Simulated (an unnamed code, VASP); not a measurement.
Ti36O72: results and run times by method

The system is a supercell of composition Ti36O72. A run at the HSE06 level (108 atoms, 1×1×1 shifted k mesh) finished in 84 s in the unnamed code, on one NVIDIA H100 GPU and 4 threads of an AMD EPYC 7R13 (Zen 3).

Cell: 108 atoms, edges of 11.311, 11.311 and 9.548 Å, angles of 90°, 11.31 Å³ per atom. Single point with forces, populations and analysis of states, computed with the unnamed code. Settings: plane waves to 420 eV with PAW; a 1×1×1 shifted k mesh; no spin polarisation; symmetry off. HSE06 took 84 s on one NVIDIA H100 GPU and 4 threads of an AMD EPYC 7R13 (Zen 3). Result: gap 4.08 eV, largest force 0.148 eV/Å.

Cell: 108 atoms, edges of 11.311, 11.311 and 9.548 Å, angles of 90°, 11.31 Å³ per atom. Its atoms' positions may differ from those above. Single point with forces, stress and fields on a grid, run with VASP 6.6.1. Settings: plane waves to 520 eV with PAW (O, Ti_sv); a 1×1×1 shifted k mesh; no spin polarisation; symmetry off; PBEsol. Result: gap 2.27 eV, pressure 1.7 GPa, largest force 0.104 eV/Å.

The HSE06 run was launched with:
    dft run in.yaml --threads 4 --pin off --max-ram 42750MiB --runs-dir r --events-out ev --progress --plain --backend cuda --devices 0, --max-vram 37GiB

Each time is the wall time of a single run on a host shared with other jobs, which makes it rough. Other jobs may have used the GPU too. The times of the unnamed code are those of a development build of December 2026. Gaps lie between the cell's highest filled and lowest empty level on the k mesh. Results belong to these settings; their convergence is not shown here.
